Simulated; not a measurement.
# Timings for C3H12BNSi: r²SCAN and PBE0

C3H12BNSi (SMILES BN[SiH2]C(C)C) has 18 atoms, and is taken here as neutral and with spin multiplicity 3, which need not be its ground state. A run at the PBE0/def2-SVPD level (220 basis functions) needed 23 s, on 4 threads of an Arm Neoverse V1. Every run below took under a minute.

Neighbour distances include: Si–N 1.77 Å, Si–C 1.90 Å, C–C 1.54 Å, B–N 1.40 Å. Single point, computed with an electronic-structure code. Settings: def2-SVPD (220 functions); unrestricted. PBE0 took 23 s on 4 threads of an Arm Neoverse V1. Result: energy −489.87819 hartree.

Another geometry was used too. Neighbour distances include: Si–N 1.75 Å, Si–C 1.91 Å, C–C 1.53 Å, B–N 1.39 Å. Single point, run with an electronic-structure code. Settings: def2-SVP (148 functions); unrestricted; no search from other starts. r²SCAN-D4 took 4.5 s on 4 threads of an Arm Neoverse V1. Result: energy −490.08589 hartree.

The PBE0/def2-SVPD run was launched with `dft run input.yaml --threads 4 --pin off --max-ram 7830MiB --events-out events.jsonl --progress --plain --runs-dir runs`.

Times are wall-clock times, each measured once on a shared host, where other jobs can slow it. The program was a development build of December 2026, and later builds may differ in speed. Unless noted, its times include a search for a lower state from other starts. Results belong to these settings; their convergence is not shown here.
